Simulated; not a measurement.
# C3H8BO2P at 3 levels of theory: results, times and hardware

C3H8BO2P (SMILES C=COB(P)OC) has 15 atoms, and is taken here as neutral and with spin multiplicity 1. A run at the CCSD(T)/def2-SVP level (142 basis functions) finished in 29 s, on 4 threads of an Arm Neoverse V1. Every run below took under a minute.

Neighbour distances include: B–P 1.95 Å, C–O 1.37 to 1.42 Å, B–O 1.36 to 1.38 Å, C–C 1.34 Å. Single points, run with an electronic-structure code. Hardware for each run: 4 threads of an Arm Neoverse V1.
- MP2 (def2-TZVPP, 340 functions; 11 frozen orbitals): 8.7 s; energy −634.81518 hartree, correlation energy −1.21562 hartree
- CCSD(T) (def2-SVP, 142 functions; 11 frozen orbitals): 29 s; energy −634.22041 hartree, correlation energy −1.07661 hartree

No cost ratio is given, since the runs differ in settings.

Another geometry was used too. Neighbour distances include: B–P 1.93 Å, C–O 1.36 to 1.42 Å, B–O 1.34 to 1.36 Å, C–C 1.32 Å. Single point, run with an electronic-structure code. Settings: def2-SVP (142 functions); no search from other starts. r²SCAN-D4 took 1.9 s on 4 threads of an Arm Neoverse V1. Result: energy −635.32358 hartree.

The CCSD(T)/def2-SVP run was launched with `dft run input.yaml --threads 4 --pin off --max-ram 7830MiB --events-out events.jsonl --progress --plain --runs-dir runs`.

Times are wall-clock times, each measured once on a shared host, where other jobs can slow it. The times of the program are those of a development build of December 2026. Unless noted, its times include a search for a lower state from other starts. The results hold for the settings shown, and need not be converged.
